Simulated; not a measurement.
# How long does CCSD(T) take for C4H6F4S?

C4H6F4S (SMILES FCCCSC(F)(F)F) has 15 atoms, and is taken here as neutral and with spin multiplicity 1. A run at the CCSD(T)/def2-SVP level (160 basis functions) finished in 1.7 min, on 4 threads of an Arm Neoverse V1. Every run below took under five minutes.

Neighbour distances: C–S 1.81 to 1.82 Å, C–F 1.33 to 1.38 Å, C–C 1.51 to 1.52 Å, C–H 1.10 Å. Single points, computed with an electronic-structure code. Each one ran with 4 threads of an Arm Neoverse V1.

| Method | Basis | Energy (hartree) | Correlation energy (hartree) | Wall time | Notes |
| --- | --- | --- | --- | --- | --- |
| MP2 | def2-TZVPP (374 functions) | −952.33454 | −1.83689 | 16 s | 13 frozen orbitals |
| CCSD(T) | def2-SVP (160 functions) | −951.19573 | −1.51136 | 1.7 min | 13 frozen orbitals |

No cost ratio is given, since the runs differ in settings.

Another geometry was used too. Neighbour distances: C–S 1.82 to 1.83 Å, C–F 1.33 to 1.37 Å, C–C 1.52 Å, C–H 1.09 to 1.10 Å. Single point, run with an electronic-structure code. Settings: def2-SVP (160 functions); no search from other starts. r²SCAN-D4 took 3.0 s on 4 threads of an Arm Neoverse V1. Result: energy −952.76725 hartree.

The CCSD(T)/def2-SVP run was launched with `dft run input.yaml --threads 4 --pin off --max-ram 7830MiB --events-out events.jsonl --progress --plain --runs-dir runs`.

Each time is the wall time of a single run on a shared host, where other jobs can slow it. The program was a development build of December 2026, and later builds may differ in speed. Unless noted, its times include a search for a lower state from other starts. Results belong to these settings; their convergence is not shown here.
